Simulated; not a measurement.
# CuSn7O15: results and run times by method

The system is a supercell of composition CuSn7O15 with a charge of −1 per cell. A run at the HSE06 level (23 atoms, 1×1×1 shifted k mesh) needed 55 s, on 8 threads of an Intel Xeon Platinum 8259CL (Cascade Lake), building on an earlier run. Every run below took under a minute.

Cell: 23 atoms, edges of 6.827, 6.827 and 6.476 Å, angles of 90°, 13.12 Å³ per atom. Single points with forces, computed with an electronic-structure code. Settings: a 1×1×1 shifted k mesh; spin-polarised; total moment held. Each one ran with 8 threads of an Intel Xeon Platinum 8259CL (Cascade Lake).

| Method | Basis | Gap (eV) | Largest force (eV/Å) | Net moment (μB) | Wall time | Notes |
| --- | --- | --- | --- | --- | --- | --- |
| PBE | PAW (an earlier set), 550 eV | none | 0.005 | 2.00 | 6.3 s |  |
| r²SCAN | PAW (an earlier set), 500 eV | 0.47 | 0.260 | 2.00 | 7.5 s |  |
| HSE06 | PAW (an earlier set), 420 eV | 1.48 | 0.796 | 2.00 | 55 s | started from an earlier run; also populations, field gradients and analysis of states |

No ratio to PBE is drawn for r²SCAN or HSE06, since the runs differ in settings. At one k point in this cell, the results of HSE06 may be off.

The HSE06 run was launched with `dft run input.yaml --threads 8 --pin off --max-ram 18841MiB --backend cpu --events-out ev --progress --plain --runs-dir out`.

Each time is the wall time of a single run on a host shared with other jobs, which makes it rough. The times of the program are those of a development build of December 2026. With spin, its times can include a search for a lower state. Gaps lie between the cell's highest filled and lowest empty level on the k mesh. The 1×1×1 mesh is coarse, and a denser one would cost more. The results hold for the settings shown, and need not be converged.
